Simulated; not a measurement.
# What PBE and r²SCAN cost for Ca3As

The system is a crystal of composition Ca3As. A run at the r²SCAN level (8 atoms, 6×6×6 k mesh) finished in 2.7 min, on 1 thread of an AMD EPYC (Zen 3). Every run below took under ten minutes.

Cell: 8 atoms, space group R-3c, edges of 7.936 Å, angles of 52.9°, 36.85 Å³ per atom. Single points with forces and stress, run with an electronic-structure code. Settings: a 6×6×6 k mesh; no spin polarisation. Hardware for each run: 1 thread of an AMD EPYC (Zen 3).
- PBE (plane waves to 420 eV with PAW; also bands on a path, DOS, Bader charges, populations and fields on a grid): 9.4 min; no gap, pressure 0.0 GPa, largest force 0.004 eV/Å
- r²SCAN (plane waves to 500 eV with PAW): 2.7 min; no gap, pressure −0.1 GPa, largest force 0.069 eV/Å

No ratio is drawn from the two times, since the runs differ in settings.

The r²SCAN run was launched with `dft run input.yaml --threads 1 --pin off --max-ram 2560MiB --backend cpu --events-out ev --progress --plain --runs-dir out`.

Each time is the wall time of a single run on a shared host, where other jobs can slow it. The times of the program are those of a development build of December 2026. Results belong to these settings; their convergence is not shown here.
